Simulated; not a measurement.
# CH7BSiSn: results and run times by method

CH7BSiSn (SMILES BC[SiH]=[SnH2]) has 11 atoms, and is taken here as neutral and with spin multiplicity 1. A run at the r²SCAN-D4/def2-SVP level (107 basis functions) needed 1.6 s, on 2 threads of an Arm Neoverse V2. Every run below took under ten seconds.

Neighbour distances include: Sn–Si 2.55 Å, Si–C 1.93 Å, B–C 1.55 Å, Sn–H 1.78 to 1.81 Å. Single points, run with an electronic-structure code. Each one ran with 2 threads of an Arm Neoverse V2.
- r²SCAN-D4 (def2-SVP, 107 functions; no search from other starts; core potential): 1.6 s; energy −570.72701 hartree
- HF (STO-3G, 53 functions): 0.38 s; energy −6314.63324 hartree

No cost ratio is given, since the runs differ in settings.

The r²SCAN-D4/def2-SVP run was launched with `dft run input.yaml --threads 2 --pin off --max-ram 4350MiB --events-out events.jsonl --progress --plain --runs-dir runs`.

Each time is the wall time of a single run on a host shared with other jobs, which makes it rough. The program was a development build of December 2026, and later builds may differ in speed. Unless noted, its times include a search for a lower state from other starts. Results belong to these settings; their convergence is not shown here.
